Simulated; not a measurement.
# The cost of calculations on GeSiH5SCl

GeSiH5SCl (SMILES S[SiH](Cl)[GeH3]) has 9 atoms, and is taken here as neutral and with spin multiplicity 1. A run at the CCSD(T)/def2-SVP level (111 basis functions) took 8.7 s, on 2 threads of an Intel Xeon Platinum 8259CL (Cascade Lake). Every run below took under ten seconds.

Neighbour distances include: Ge–Si 2.38 Å, Si–Cl 2.08 Å, Si–S 2.14 Å, Ge–H 1.54 Å. Single points, computed with an electronic-structure code. Each one ran with 2 threads of an Intel Xeon Platinum 8259CL (Cascade Lake).
- MP2 (def2-TZVPP, 244 functions; 24 frozen orbitals): 7.8 s; energy −3225.11268 hartree, correlation energy −0.75201 hartree
- CCSD(T) (def2-SVP, 111 functions; 24 frozen orbitals): 8.7 s; energy −3224.35693 hartree, correlation energy −0.66372 hartree

No ratio is drawn from the two times, since the runs differ in settings.

Another geometry was used too. Neighbour distances include: Ge–Si 2.33 Å, Si–Cl 2.02 Å, Si–S 2.15 Å, Ge–H 1.49 to 1.50 Å. Single point, computed with an electronic-structure code. Settings: def2-SVP (111 functions); no search from other starts. r²SCAN-D4 took 2.1 s on 2 threads of an Intel Xeon Platinum 8259CL (Cascade Lake). Result: energy −3227.25778 hartree, HOMO–LUMO gap 5.78 eV.

The CCSD(T)/def2-SVP run was launched with `dft run input.yaml --threads 2 --pin off --max-ram 5220MiB --events-out events.jsonl --progress --plain --runs-dir runs`.

Times are wall-clock times, each measured once on a host shared with other jobs, which makes it rough. The program was a development build of December 2026, and later builds may differ in speed. Unless noted, its times include a search for a lower state from other starts. Results belong to these settings; their convergence is not shown here.
